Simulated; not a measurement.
# Timings for C6H6N2O: r²SCAN, CCSD(T) and more

C6H6N2O (SMILES N#CC1CCOC1C#N) has 15 atoms, and is taken here as neutral and with spin multiplicity 1. A run at the CCSD(T)/def2-SVP level (156 basis functions) finished in 2.3 min, on 2 threads of an Intel Xeon at 2.5 GHz (Skylake/Cascade Lake).

Neighbour distances: C–O 1.41 to 1.42 Å, C–N 1.16 Å, C–C 1.46 to 1.58 Å, C–H 1.10 to 1.11 Å. Single points, computed with an electronic-structure code. Hardware for each run: 2 threads of an Intel Xeon at 2.5 GHz (Skylake/Cascade Lake).

| Method | Basis | Energy (hartree) | Correlation energy (hartree) | Wall time | Notes |
| --- | --- | --- | --- | --- | --- |
| MP2 | def2-TZVPP (363 functions) | −416.14519 | −1.56207 | 54 s | 9 frozen orbitals |
| CCSD(T) | def2-SVP (156 functions) | −415.48248 | −1.37590 | 2.3 min | 9 frozen orbitals |

No cost ratio is given, since the runs differ in settings.

Another geometry was used too. Neighbour distances: C–O 1.41 Å, C–N 1.14 Å, C–C 1.44 to 1.57 Å, C–H 1.09 to 1.10 Å. Single point, run with an electronic-structure code. Settings: def2-SVP (156 functions); no search from other starts. r²SCAN-D4 took 6.3 s on 2 threads of an Intel Xeon at 2.5 GHz (Skylake/Cascade Lake). Result: energy −416.36902 hartree, HOMO–LUMO gap 6.44 eV.

The CCSD(T)/def2-SVP run was launched with `dft run input.yaml --threads 2 --pin off --max-ram 5220MiB --events-out events.jsonl --progress --plain --runs-dir runs`.

Times are wall-clock times, each measured once on a host shared with other jobs, which makes it rough. The program was a development build of December 2026, and later builds may differ in speed. Unless noted, its times include a search for a lower state from other starts. The results hold for the settings shown, and need not be converged.
